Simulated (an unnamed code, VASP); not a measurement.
# Mg3CdTe4 at 3 levels of theory: results, times and hardware

The system is a crystal of composition Mg3CdTe4. A run at the HSE06 level (8 atoms, 2×2×4 k mesh) finished in 3.6 min in the unnamed code, on 4 threads of an Arm Neoverse N1.

Cell: 8 atoms, space group Cmmm, edges of 7.335, 7.335 and 4.237 Å, angles of 90°, 90° and 109.5°, 26.86 Å³ per atom. Single points with forces, stress and bands on a path, computed with the unnamed code. Settings: no spin polarisation. Hardware for each run: 4 threads of an Arm Neoverse N1.

| Method | Basis | k mesh | Gap (eV) | Pressure (GPa) | Largest force (eV/Å) | Wall time |
| --- | --- | --- | --- | --- | --- | --- |
| PBE | PAW, 420 eV | 4×4×6 | none | 0.7 | 0.033 | 29 s |
| r²SCAN | PAW, 500 eV | 4×4×6 | 0.03 | 0.0 | 0.001 | 33 s |
| HSE06 | PAW, 420 eV | 2×2×4 | 0.19 | −0.3 | 0.019 | 3.6 min |

No ratio to PBE is drawn for r²SCAN or HSE06, since the runs differ in settings.

Starting cell: 8 atoms, space group Cmmm, edges of 7.370, 7.370 and 4.262 Å, angles of 90°, 90° and 109.4°, 27.28 Å³ per atom. Relaxation of cell and atoms, computed with VASP 6.6.1. Settings: plane waves to 600 eV with PAW (Cd, Mg, Te); a 4×4×6 k mesh; no spin polarisation; r²SCAN. Result: relaxed volume 26.84 Å³/atom, no gap.

The HSE06 run was launched with `dft run input.yaml --threads 4 --pin off --max-ram 5529MiB --backend cpu --events-out ev --progress --plain --runs-dir out`.

Each time is the wall time of a single run on a shared host, where other jobs can slow it. The times of the unnamed code are those of a development build of December 2026. Gaps are read on the k mesh, which can miss the band edges. The results hold for the settings shown, and need not be converged.
